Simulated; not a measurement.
C3H9ClO3Zr: results and run times by method

C3H9ClO3Zr (SMILES CC(C)[O][Zr]([OH])([OH])[Cl]) has 17 atoms, and is taken here as neutral and with spin multiplicity 1. A run at the CCSD(T)/def2-TZVPP level (410 basis functions) finished in 30 s, on one NVIDIA H100 GPU and 2 threads of an AMD EPYC 7R13 (Zen 3).

Neighbour distances include: Zr–Cl 2.39 Å, Zr–O 1.90 to 1.92 Å, C–O 1.40 Å, C–C 1.52 Å. Single points, run with an electronic-structure code. Settings: core potential. Each one ran with one NVIDIA H100 GPU and 2 threads of an AMD EPYC 7R13 (Zen 3).

Method      Basis                       Energy (hartree)  Correlation energy (hartree)  HOMO–LUMO gap (eV)  Dipole (D)  Wall time  Notes
LDA         def2-TZVPP (410 functions)  −848.79578        –                             5.78                –           4.2 s
revPBE-D4   def2-TZVPP (410 functions)  −853.00103        –                             5.85                –           4.3 s
B97M-V      def2-TZVPP (410 functions)  −852.95236        –                             6.45                –           8.5 s
r²SCAN-D4   def2-TZVPP (410 functions)  −852.94161        –                             6.37                3.89        7.0 s      also forces
HSE06-D4    def2-TZVPP (410 functions)  −852.55502        –                             7.32                –           8.0 s
PBE0-D4     def2-TZVPP (410 functions)  −852.58227        –                             8.05                –           6.5 s
r²SCANh-D4  def2-TZVPP (410 functions)  −852.90463        –                             7.23                –           6.5 s
B2PLYP      def2-TZVPP (410 functions)  −852.65645        –                             –                   –           6.0 s      11 frozen orbitals
MP2         def2-QZVPP (763 functions)  −851.90867        −1.94686                      –                   –           7.5 s      11 frozen orbitals
RPA@PBE     def2-TZVPP (410 functions)  −852.60971        −2.79344                      –                   –           9.5 s      11 frozen orbitals
CCSD(T)     def2-TZVPP (410 functions)  −851.83028        −1.90185                      –                   –           30 s       11 frozen orbitals

No ratio to LDA/def2-TZVPP is drawn for the higher levels, because of different settings or a GPU on a shared host.

The CCSD(T)/def2-TZVPP run was launched with:
    dft run in.yaml --threads 2 --pin off --events-out ev --progress --plain --max-ram 22528MiB --backend cuda --devices 0, --max-vram 18GiB

Times are wall-clock times, each measured once on a host shared with other jobs, which makes it rough. Other jobs may have used the GPU too. The program was a development build of December 2026, and later builds may differ in speed. Unless noted, its times include a search for a lower state from other starts. The results hold for the settings shown, and need not be converged.
